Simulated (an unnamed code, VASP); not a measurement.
The cost of calculations on AsP

The system is a crystal of composition AsP. A relaxation of cell and atoms at the r²SCAN+rVV10 level (2 atoms, 8×8×8 k mesh) needed 16 s in the unnamed code, on 2 threads of an Arm Neoverse V1.

Starting cell: 2 atoms, space group F-43m, edges of 4.104 Å, angles of 60°, 24.44 Å³ per atom. Relaxation of cell and atoms, run with the unnamed code. Settings: plane waves to 500 eV with PAW; an 8×8×8 k mesh; no spin polarisation. r²SCAN+rVV10 took 16 s on 2 threads of an Arm Neoverse V1. Result: relaxed volume 24.26 Å³/atom, no gap.

The cell is the same as at the start above. Single point, run with VASP 6.6.1. Settings: plane waves to 500 eV with PAW (As, P); a 6×6×6 k mesh; no spin polarisation; PBEsol. Result: no gap, pressure 0.2 GPa.

The r²SCAN+rVV10 run was launched with:
    dft run input.yaml --threads 2 --pin off --max-ram 2211MiB --backend cpu --events-out ev --progress --plain --runs-dir out

Each time is the wall time of a single run on a shared host, where other jobs can slow it. The times of the unnamed code are those of a development build of December 2026. The results hold for the settings shown, and need not be converged.
